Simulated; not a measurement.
# Pb3Te3 at 3 levels of theory: results, times and hardware

Pb3Te3 has 6 atoms, and is taken here with a charge of −1 and with spin multiplicity 2. A run at the PBE0-D4/def2-SVP level (156 basis functions) needed 9.0 s, on 4 threads of an AMD EPYC 7B13 (Zen 3). Every run below took under a minute.

Neighbour distances: Pb–Pb 3.45 Å, Pb–Te 2.90 to 3.13 Å. Single points, computed with an electronic-structure code. Settings: def2-SVP (156 functions); unrestricted; no search from other starts; core potential. Each run used 4 threads of an AMD EPYC 7B13 (Zen 3).
- PBE-D4 (started from an earlier run): 4.2 s; energy −1383.13491 hartree
- B97M-V (started from an earlier run): 20 s; energy −1382.97759 hartree
- PBE0-D4: 9.0 s; energy −1383.09215 hartree

No ratio to PBE-D4 is drawn for B97M-V or PBE0-D4, because of different settings or a start from an earlier run. The highest filled level lies above zero in at least one run, where the extra charge is then held only by the finite basis.

The PBE0-D4 run was launched with `dft run in.yaml --threads 4 --pin off --events-out ev --progress --plain --max-ram 4787MiB`.

Times are wall-clock times, each measured once on a shared host, where other jobs can slow it. The program was a development build of December 2026, and later builds may differ in speed. Results belong to these settings; their convergence is not shown here.
